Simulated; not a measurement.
# CH3NOS: results and run times by method

CH3NOS has 7 atoms, and is taken here as neutral and with spin multiplicity 1. A run at the CCSD(T)/def2-TZVPP level (177 basis functions) took 16 s, on 2 threads of an Intel Xeon 6975P-C (Granite Rapids).

Neighbour distances include: C–S 1.65 Å, C–O 1.34 Å, C–N 1.33 Å, O–H 0.97 Å. Single points, run with an electronic-structure code. Hardware for each run: 2 threads of an Intel Xeon 6975P-C (Granite Rapids).

| Method | Basis | Energy (hartree) | Correlation energy (hartree) | HOMO–LUMO gap (eV) | Wall time | Notes |
| --- | --- | --- | --- | --- | --- | --- |
| LDA | def2-TZVPP (177 functions) | −565.48384 | – | – | 0.80 s |  |
| PBE-D4 | def2-TZVPP (177 functions) | −567.82985 | – | – | 1.1 s |  |
| B97M-V | def2-TZVPP (177 functions) | −568.04897 | – | – | 3.2 s |  |
| r²SCAN-D4 | def2-TZVPP (177 functions) | −568.06982 | – | – | 2.1 s |  |
| HF | STO-3G (27 functions) | −559.85852 | – | – | 0.10 s |  |
| B3LYP-D4 | def2-TZVPP (177 functions) | −568.20839 | – | – | 1.4 s |  |
| PBE0-D4 | def2-TZVPP (177 functions) | −567.86069 | – | 6.21 | 1.5 s |  |
| ωB97M-V | def2-TZVPP (177 functions) | −568.10544 | – | – | 3.8 s |  |
| B2PLYP | def2-TZVPP (177 functions) | −567.93130 | – | – | 2.6 s | 8 frozen orbitals |
| MP2 | def2-QZVPP (331 functions) | −567.41064 | −0.83363 | – | 9.0 s | 8 frozen orbitals |
| RPA@PBE | def2-TZVPP (177 functions) | −567.72537 | −1.21621 | – | 2.7 s | 8 frozen orbitals |
| CCSD(T) | def2-TZVPP (177 functions) | −567.38819 | −0.83016 | – | 16 s | 8 frozen orbitals |

On like hardware and at like settings, B2PLYP/def2-TZVPP took about 2.5 times as long as PBE-D4/def2-TZVPP, RPA@PBE/def2-TZVPP about 2.5 times and CCSD(T)/def2-TZVPP about 15 times. No ratio to PBE-D4/def2-TZVPP is drawn for MP2/def2-QZVPP, since the runs differ in settings.

The CCSD(T)/def2-TZVPP run was launched with `dft run in.yaml --threads 2 --pin off --events-out ev --progress --plain --max-ram 4352MiB`.

Each time is the wall time of a single run on a shared host, where other jobs can slow it. The program was a development build of December 2026, and later builds may differ in speed. Unless noted, its times include a search for a lower state from other starts. The results hold for the settings shown, and need not be converged.
